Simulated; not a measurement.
Timings for Si3O3: PBE, PBE0 and more

Si3O3 has 6 atoms, and is taken here as neutral and with spin multiplicity 3, which need not be its ground state. A run at the PBE0-D4/def2-TZVPD level (249 basis functions) took 9.0 s, on 4 threads of an Intel Xeon at 2.8 GHz.

Neighbour distances: Si–Si 2.38 Å, Si–O 1.56 to 1.78 Å. Single points, computed with an electronic-structure code. Settings: def2-TZVPD (249 functions); unrestricted; no search from other starts. Each run used 4 threads of an Intel Xeon at 2.8 GHz.

Method   Energy (hartree)  Wall time  Notes
PBE-D4   −1093.70796       4.1 s      started from an earlier run
PBE0-D4  −1093.75395       9.0 s
ωB97M-V  −1094.25127       18 s       started from an earlier run

No ratio to PBE-D4 is drawn for PBE0-D4 or ωB97M-V, because of different settings or a start from an earlier run.

The PBE0-D4 run was launched with:
    dft run in.yaml --threads 4 --pin off --events-out ev --progress --plain --max-ram 4787MiB

Times are wall-clock times, each measured once on a host shared with other jobs, which makes it rough. The times of the program are those of a development build of December 2026. The results hold for the settings shown, and need not be converged.
